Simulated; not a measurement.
C5H7FSi: results and run times by method

C5H7FSi (SMILES C#CC=C[SiH](C)F) has 14 atoms, and is taken here as neutral and with spin multiplicity 1. A run at the CCSD(T)/def2-SVP level (137 basis functions) needed 22 s, on 4 threads of an Arm Neoverse V1.

Neighbour distances include: Si–F 1.64 Å, Si–C 1.86 to 1.87 Å, C–C 1.21 to 1.42 Å, Si–H 1.49 Å. Single points, computed with an electronic-structure code. Each one ran with 4 threads of an Arm Neoverse V1.

Method   Basis                       Energy (hartree)  Correlation energy (hartree)  Wall time  Notes
MP2      def2-TZVPP (326 functions)  −583.07887        −1.16220                      8.7 s      11 frozen orbitals
CCSD(T)  def2-SVP (137 functions)    −582.49083        −1.02475                      22 s       11 frozen orbitals

No ratio is drawn from the two times, since the runs differ in settings.

Another geometry was used too. Neighbour distances include: Si–F 1.62 Å, Si–C 1.87 to 1.89 Å, C–C 1.20 to 1.41 Å, Si–H 1.46 Å. Single point, computed with an electronic-structure code. Settings: def2-SVP (137 functions); no search from other starts. r²SCAN-D4 took 1.8 s on 4 threads of an Arm Neoverse V1. Result: energy −583.55885 hartree.

The CCSD(T)/def2-SVP run was launched with:
    dft run input.yaml --threads 4 --pin off --max-ram 7830MiB --events-out events.jsonl --progress --plain --runs-dir runs

Each time is the wall time of a single run on a shared host, where other jobs can slow it. The program was a development build of December 2026, and later builds may differ in speed. Unless noted, its times include a search for a lower state from other starts. The results hold for the settings shown, and need not be converged.
